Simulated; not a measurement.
# The cost of calculations on BiO2

The system is a crystal of composition BiO2. A run at the HSE06 level (3 atoms, 6×6×6 k mesh) needed 66 s, on one NVIDIA H100 GPU and 2 threads of an AMD EPYC 7R13 (Zen 3).

Cell: 3 atoms, space group Fm-3m, edges of 3.897 Å, angles of 60°, 13.95 Å³ per atom. Single points with forces and stress, run with an electronic-structure code. Settings: a 6×6×6 k mesh; no spin polarisation.

| Method | Basis | Gap (eV) | Pressure (GPa) | Wall time | Hardware | Notes |
| --- | --- | --- | --- | --- | --- | --- |
| PBE | PAW, 420 eV | none | 0.5 | 1.2 s | 1 thread, Intel Xeon at 2.7 GHz |  |
| r²SCAN | PAW, 500 eV | none | −4.9 | 2.2 s | 1 thread, virtual AMD Turin (Zen 5) |  |
| HSE06 | PAW, 420 eV | none | −7.6 | 66 s | 1 × NVIDIA H100 + 2 threads, AMD EPYC 7R13 (Zen 3) | also bands on a path |
| PBE0 | PAW, 420 eV | none | −7.8 | 26 s | 1 × NVIDIA H100 + 2 threads, AMD EPYC 7R13 (Zen 3) |  |

No ratio to PBE is drawn for r²SCAN, HSE06 or PBE0, since the runs differ in hardware and settings.

The starting cell is the same as above. Relaxations of cell and atoms, run with an electronic-structure code. Settings: no spin polarisation.

| Method | Basis | k mesh | Relaxed volume (Å³/atom) | Gap (eV) | Wall time | Hardware | Notes |
| --- | --- | --- | --- | --- | --- | --- | --- |
| PBE | PAW, 420 eV | 14×14×14 | 14.01 | none | 26 s | 1 thread, Intel Xeon at 2.7 GHz | also fields on a grid |
| r²SCAN | PAW, 500 eV | 6×6×6 | 13.50 | none | 6.2 s | 1 thread, virtual AMD Turin (Zen 5) |  |

No cost ratio is given, since the runs differ in hardware and settings.

The r²SCAN (relaxation) run was launched with `dft run input.yaml --threads 1 --pin off --max-ram 3072MiB --backend cpu --events-out ev --progress --plain --runs-dir out`.

Times are wall-clock times, each measured once on a shared host, where other jobs can slow it. Other jobs may have used the GPU too. The times of the program are those of a development build of December 2026. Results belong to these settings; their convergence is not shown here.
